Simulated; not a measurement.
# How long does HSE06 take for C4H12FGaN2?

C4H12FGaN2 (SMILES C[N](C)[Ga]([F])[N](C)C) has 20 atoms, and is taken here as neutral and with spin multiplicity 3, which need not be its ground state. A run at the HSE06/def2-SVPD level (277 basis functions) took 4.2 s, on one NVIDIA H100 GPU and 4 threads of an AMD EPYC 7R13 (Zen 3). Every run below took under a minute.

Neighbour distances: Ga–F 1.77 Å, Ga–N 1.81 Å, C–N 1.44 Å, C–H 1.09 to 1.10 Å. Single point, computed with an electronic-structure code. Settings: def2-SVPD (277 functions); unrestricted; no search from other starts. HSE06 took 4.2 s on one NVIDIA H100 GPU and 4 threads of an AMD EPYC 7R13 (Zen 3). Result: energy −2292.57174 hartree.

Another geometry was used too. Neighbour distances: Ga–F 1.71 Å, Ga–N 1.55 to 1.57 Å, C–N 1.27 to 1.60 Å, C–H 0.90 to 1.30 Å. No bond of normal length joins C4H10FGaN2, H and H, which come within 1.40 Å. The geometry need not be a minimum. Single point, computed with an electronic-structure code. Settings: def2-TZVP (337 functions); unrestricted. B97M-V took 20 s on one NVIDIA H100 GPU and 4 threads of an AMD EPYC 7R13 (Zen 3). Result: energy −2293.07786 hartree.

The HSE06/def2-SVPD run was launched with `dft run in.yaml --threads 4 --pin off --events-out ev --progress --plain --max-ram 66560MiB --backend cuda --devices 0, --max-vram 37GiB`.

Each time is the wall time of a single run on a host shared with other jobs, which makes it rough. Other jobs may have used the GPU too. The program was a development build of December 2026, and later builds may differ in speed. Unless noted, its times include a search for a lower state from other starts. Results belong to these settings; their convergence is not shown here.
